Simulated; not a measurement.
# What PBE and PBE0 cost for Sr2Se2

Sr2Se2 has 4 atoms, and is taken here with a charge of −1 and with spin multiplicity 2. A run at the PBE0-D4/def2-TZVPD level (180 basis functions) needed 8.0 s, on 4 threads of an Arm Neoverse V2.

Neighbour distances: Sr–Sr 3.71 Å, Sr–Se 2.82 Å. Single points, computed with an electronic-structure code. Settings: def2-TZVPD (180 functions); unrestricted; no search from other starts; core potential. Each run used 4 threads of an Arm Neoverse V2.
- PBE-D4 (started from an earlier run): 4.0 s; energy −4864.05833 hartree
- r²SCAN-D4 (started from an earlier run): 11 s; energy −4864.78449 hartree
- PBE0-D4: 8.0 s; energy −4864.19683 hartree

No ratio to PBE-D4 is drawn for r²SCAN-D4 or PBE0-D4, because of different settings or a start from an earlier run. The highest filled level lies above zero in at least one run, where the extra charge is then held only by the finite basis.

The PBE0-D4 run was launched with `dft run in.yaml --threads 4 --pin off --events-out ev --progress --plain --max-ram 4787MiB`.

Each time is the wall time of a single run on a host shared with other jobs, which makes it rough. The times of the program are those of a development build of December 2026. Results belong to these settings; their convergence is not shown here.
